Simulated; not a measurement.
# Timings for C2H4FSn: r²SCAN, CCSD(T) and more

C2H4FSn (SMILES C=[CH][SnH+][F]) has 8 atoms, and is taken here with a charge of +1 and with spin multiplicity 1. A run at the CCSD(T)/def2-SVP level (88 basis functions) took 11 s, on 1 thread of an Arm Neoverse V1.

Neighbour distances include: Sn–F 1.91 Å, Sn–C 2.07 Å, C–C 1.34 Å, Sn–H 1.69 Å. Single points, computed with an electronic-structure code. Settings: core potential. Each one ran with 1 thread of an Arm Neoverse V1.

| Method | Basis | Energy (hartree) | Correlation energy (hartree) | HOMO–LUMO gap (eV) | Wall time | Notes |
| --- | --- | --- | --- | --- | --- | --- |
| PBE0 | def2-TZVPD (206 functions) | −392.34052 | – | 5.60 | 12 s | also forces |
| MP2 | def2-TZVPP (199 functions) | −391.51606 | −0.86950 | – | 7.2 s | 7 frozen orbitals |
| CCSD(T) | def2-SVP (88 functions) | −391.01211 | −0.59521 | – | 11 s | 7 frozen orbitals |

No ratio to PBE0/def2-TZVPD is drawn for MP2/def2-TZVPP or CCSD(T)/def2-SVP, since the runs differ in settings.

Another geometry was used too. Neighbour distances include: Sn–F 1.99 Å, Sn–C 2.34 Å, C–C 1.30 Å, Sn–H 1.88 Å. Single point, run with an electronic-structure code. Settings: def2-SVP (88 functions); no search from other starts; core potential. r²SCAN-D4 took 2.3 s on 1 thread of an Arm Neoverse V1. Result: energy −392.26800 hartree.

The CCSD(T)/def2-SVP run was launched with `dft run input.yaml --threads 1 --pin off --max-ram 2610MiB --events-out events.jsonl --progress --plain --runs-dir runs`.

Each time is the wall time of a single run on a shared host, where other jobs can slow it. The times of the program are those of a development build of December 2026. Unless noted, its times include a search for a lower state from other starts. The results hold for the settings shown, and need not be converged.
